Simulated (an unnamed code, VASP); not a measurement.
# How long does r²SCAN take for NaTl2H3?

The system is a crystal of composition NaTl2H3. A relaxation of cell and atoms at the r²SCAN+rVV10 level (6 atoms, 6×6×8 k mesh) needed 96 min in VASP, with 1 MPI rank on an Intel Xeon.

Starting cell: 6 atoms, space group Cmmm, edges of 7.756, 7.756 and 3.094 Å, angles of 90°, 90° and 149.4°, 15.80 Å³ per atom. Relaxation of cell and atoms, computed with VASP 6.6.1. Settings: plane waves to 550 eV with PAW (H, Na_pv, Tl_d); a 6×6×8 k mesh; no spin polarisation. r²SCAN+rVV10 took 96 min with 1 MPI rank on an Intel Xeon. Result: relaxed volume 15.83 Å³/atom, no gap.

The time of r²SCAN+rVV10 includes a first relaxation with PBE, which took 18 min.

Starting cell: 6 atoms, space group Cmmm, edges of 5.376, 5.376 and 4.314 Å, angles of 90°, 90° and 118.2°, 18.30 Å³ per atom. Relaxation of cell and atoms, computed with the unnamed code. Settings: plane waves to 420 eV with PAW; a 4×4×6 k mesh; no spin polarisation; PBEsol. Result: relaxed volume 17.77 Å³/atom, no gap.

Each step of the r²SCAN+rVV10 run was launched with `mpirun -np 1 vasp_std > vasp.out`.

Each time is the wall time of a single run on a host shared with other jobs, which makes it rough. The results hold for the settings shown, and need not be converged.
